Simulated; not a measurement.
Timings for ZnIn32P32: PBEsol and HSE06

The system is a supercell of composition ZnIn32P32. A run at the HSE06 level (65 atoms, 1×1×1 shifted k mesh) needed 29 s, on one NVIDIA GB200 GPU and 8 threads of an Arm Neoverse V2.

Cell: 65 atoms, edges of 11.756 Å, angles of 90°, 25.00 Å³ per atom. Single point with forces, populations and analysis of states, computed with an electronic-structure code. Settings: plane waves to 420 eV with PAW; a 1×1×1 shifted k mesh; no spin polarisation; symmetry off. HSE06 took 29 s on one NVIDIA GB200 GPU and 8 threads of an Arm Neoverse V2. Result: gap 1.08 eV, largest force 0.092 eV/Å.

Starting cell: 65 atoms, edges of 11.756 Å, angles of 90°, 25.00 Å³ per atom. Its atoms' positions may differ from those above. Relaxation of the atoms, computed with an electronic-structure code. Further output: populations. Settings: plane waves to 420 eV with PAW; a 1×1×1 shifted k mesh; no spin polarisation; symmetry off. PBEsol took 6.2 s on one NVIDIA GB200 GPU and 8 threads of an Arm Neoverse V2. Result: gap 0.63 eV.

The HSE06 run was launched with:
    dft run in.yaml --threads 8 --pin off --max-ram 118750MiB --runs-dir r --events-out ev --progress --plain --backend cuda --devices 0, --max-vram 170GiB

Each time is the wall time of a single run on a shared host, where other jobs can slow it. Other jobs may have used the GPU too. The program was a development build of December 2026, and later builds may differ in speed. Gaps lie between the cell's highest filled and lowest empty level on the k mesh. The results hold for the settings shown, and need not be converged.
